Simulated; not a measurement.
Timings for MnI2: PBE and r²SCAN

The system is a crystal of composition MnI2. A run at the r²SCAN level (3 atoms, 12×12×12 k mesh) finished in 4.7 min, on 1 thread of an Arm Neoverse V2.

Cell: 3 atoms, space group R-3m, edges of 8.140 Å, angles of 29.6°, 38.85 Å³ per atom. Single points with populations, run with an electronic-structure code. Settings: a 12×12×12 k mesh; spin-polarised. Each run used 1 thread of an Arm Neoverse V2.

Method  Basis        Gap (eV)  Pressure (GPa)  Largest force (eV/Å)  Net moment (μB)  Wall time  Notes
PBE     PAW, 420 eV  1.16      –               –                     5.00             59 s       started from an earlier run; also analysis of states
r²SCAN  PAW, 500 eV  2.14      0.0             0.050                 5.00             4.7 min    also forces and stress

No ratio is drawn from the two times, since the runs differ in settings.

The r²SCAN run was launched with:
    dft run input.yaml --threads 1 --pin off --max-ram 2560MiB --backend cpu --events-out ev --progress --plain --runs-dir out

Each time is the wall time of a single run on a shared host, where other jobs can slow it. The program was a development build of December 2026, and later builds may differ in speed. With spin, its times can include a search for a lower state. Gaps are read on the k mesh, which can miss the band edges. Some runs may not have reached the lowest state. Results belong to these settings; their convergence is not shown here.
